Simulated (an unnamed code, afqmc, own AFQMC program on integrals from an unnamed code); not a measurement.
# The cost of calculations on CHBrN

CHBrN has 4 atoms, and is taken here as neutral and with spin multiplicity 2.

Neighbour distances: C–N 1.16 Å, C–H 1.09 Å. No bond of normal length joins Br and CHN, which come within 2.09 Å. The geometry need not be a minimum. Single points, run with the unnamed code.

| Method | Basis | Energy (hartree) | Correlation energy (hartree) | Dipole (D) | Wall time | Hardware | Notes |
| --- | --- | --- | --- | --- | --- | --- | --- |
| LDA | cc-pVDZ (60 functions) | −2663.11790 | – | – | 5.0 s | 1 thread, AMD EPYC 7R13 (Zen 3) | unrestricted |
| PBE | cc-pVDZ (60 functions) | −2667.00347 | – | – | 11 s | 1 thread, AMD EPYC 7R13 (Zen 3) | unrestricted |
| r²SCAN | cc-pVDZ (60 functions) | −2667.43208 | – | 2.88 | 31 s | 1 thread, AMD EPYC 7R13 (Zen 3) | unrestricted; also forces |
| HF | cc-pVDZ (60 functions) | −2665.23581 | – | – | 3.9 s | 1 thread, AMD EPYC 7R13 (Zen 3) | unrestricted |
| B3LYP | cc-pVDZ (60 functions) | −2667.53428 | – | – | 11 s | 1 thread, AMD EPYC 7R13 (Zen 3) | unrestricted |
| PBE0 | cc-pVDZ (60 functions) | −2667.09311 | – | 3.71 | 6.0 s | 1 thread, AMD EPYC 7R13 (Zen 3) | unrestricted; also forces |
| ωB97M-V | cc-pVDZ (60 functions) | −2667.33227 | – | 3.71 | 26 s | 1 thread, AMD EPYC 7R13 (Zen 3) | unrestricted; also forces |
| B2PLYP | cc-pVDZ (60 functions) | −2666.98770 | – | – | 4.6 s | 1 thread, AMD EPYC 7R13 (Zen 3) | 16 frozen orbitals; unrestricted |
| RPA@PBE | cc-pVDZ (60 functions) | −2665.82106 | −0.62526 | – | 13 s | 1 thread, AMD EPYC 7R13 (Zen 3) | 16 frozen orbitals; unrestricted |
| SC-NEVPT2(3,3) | cc-pVDZ (60 functions) | −2665.61834 | – | – | 10 s | 1 thread, AMD EPYC 7R13 (Zen 3) | frozen core; restricted open-shell |
| CCSD(T) | cc-pVDZ (60 functions) | −2665.65393 | −0.41811 | – | 19 s | 1 thread, AMD EPYC 7R13 (Zen 3) | 16 frozen orbitals; unrestricted; also forces |
| CCSD(T) | def2-QZVPP (233 functions) | −2665.91403 | −0.56782 | – | 17 s | 1 × NVIDIA H100 + 1 thread, AMD EPYC 7R13 (Zen 3) | 16 frozen orbitals; unrestricted |
| CCSDT(Q) | cc-pVDZ (60 functions) | −2665.65592 | −0.42010 | – | 10 s | 1 × NVIDIA H100 + 2 threads, AMD EPYC 7R13 (Zen 3) | 16 frozen orbitals; unrestricted |

No ratio to PBE/cc-pVDZ is drawn for the higher levels, because of different hardware or settings or searches for a lower state. CCSDT(Q)/cc-pVDZ lies 1.99 millihartree below CCSD(T)/cc-pVDZ.

The geometry is the same as above. Single point, computed with afqmc (an in-house AFQMC program). Settings: cc-pVTZ (117 functions); unrestricted; 17 correlated electrons; integrals made beforehand. AFQMC/CISD (phaseless, with the CISD trial state; statistical error 0.35 millihartree) result: energy −2665.86917 hartree.

The AFQMC/CISD/cc-pVTZ run was launched with `afqmc ham --method phaseless --trial cisd --walkers 1500 --populations 20 --least-time 60 --time-step 0.005 --steps-per-block 50 --equilibration-blocks 28 --max-blocks 4000 --target-error 0.00024 --factor-cut 1e-05 --start spin_pure --seed 5710 --release-times 0.24,0.51,0.99,1.5 --release-step 0.03 --release-every 4 --taylor-order 6`.

Each time is the wall time of a single run on a shared host, where other jobs can slow it. Other jobs may have used the GPU too. The times of the unnamed code are those of a development build of December 2026. Unless noted, its times include a search for a lower state from other starts. Results belong to these settings; their convergence is not shown here.
